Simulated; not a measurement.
# BSiH4O at 6 levels of theory: results, times and hardware

BSiH4O has 7 atoms, and is taken here as neutral and with spin multiplicity 2. A run at the CCSD(T)/def2-TZVPP level (160 basis functions) needed 96 s, on 2 threads of an Arm Neoverse V1. Every run below took under five minutes.

Neighbour distances include: B–Si 1.94 Å, B–O 1.58 Å, Si–H 1.52 Å, O–H 0.97 to 0.98 Å. Single points, computed with an electronic-structure code. Settings: def2-TZVPP (160 functions); unrestricted. Each run used 2 threads of an Arm Neoverse V1.

| Method | Energy (hartree) | Correlation energy (hartree) | Wall time | Notes |
| --- | --- | --- | --- | --- |
| PBE-D4 | −391.63638 | – | 4.7 s |  |
| r²SCAN-D4 | −391.82374 | – | 11 s |  |
| B3LYP-D4 | −391.94118 | – | 5.5 s |  |
| PBE0-D4 | −391.66867 | – | 6.0 s |  |
| ωB97M-V | −391.83775 | – | 17 s |  |
| CCSD(T) | −391.25605 | −0.51121 | 96 s | 7 frozen orbitals |

No ratio to PBE-D4 is drawn for the higher levels, because of different settings or searches for a lower state.

The CCSD(T) run was launched with `dft run in.yaml --threads 2 --pin off --events-out ev --progress --plain --max-ram 4352MiB`.

Times are wall-clock times, each measured once on a host shared with other jobs, which makes it rough. The times of the program are those of a development build of December 2026. Unless noted, its times include a search for a lower state from other starts. The results hold for the settings shown, and need not be converged.
